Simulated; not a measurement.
# What wPBEh and BHLYP cost for CH2FGaO

CH2FGaO has 6 atoms, and is taken here as neutral and with spin multiplicity 3, which need not be its ground state. A run at the BHLYP-D4/def2-TZVP level (153 basis functions) needed 4.4 s, on 2 threads of an Arm Neoverse V1.

Neighbour distances: Ga–O 1.85 Å, C–F 1.41 Å, C–O 1.35 Å, C–H 1.10 Å. Single point with forces, run with an electronic-structure code. Settings: def2-TZVP (153 functions); unrestricted; no search from other starts. BHLYP-D4 took 4.4 s on 2 threads of an Arm Neoverse V1. Result: energy −2139.09914 hartree, dipole 0.67 D.

Another geometry was used too. Neighbour distances: Ga–O 1.81 Å, C–F 1.41 Å, C–O 1.42 Å, C–H 1.06 to 1.14 Å. The geometry need not be a minimum. Single point with forces, run with an electronic-structure code. Settings: def2-TZVPD (189 functions); unrestricted. wPBEh took 35 s on 2 threads of an Arm Neoverse V1. Result: energy −2138.75886 hartree, dipole 0.45 D.

The BHLYP-D4/def2-TZVP run was launched with `dft run in.yaml --threads 2 --pin off --events-out ev --progress --plain --max-ram 4352MiB`.

Times are wall-clock times, each measured once on a shared host, where other jobs can slow it. The times of the program are those of a development build of December 2026. Unless noted, its times include a search for a lower state from other starts. Results belong to these settings; their convergence is not shown here.
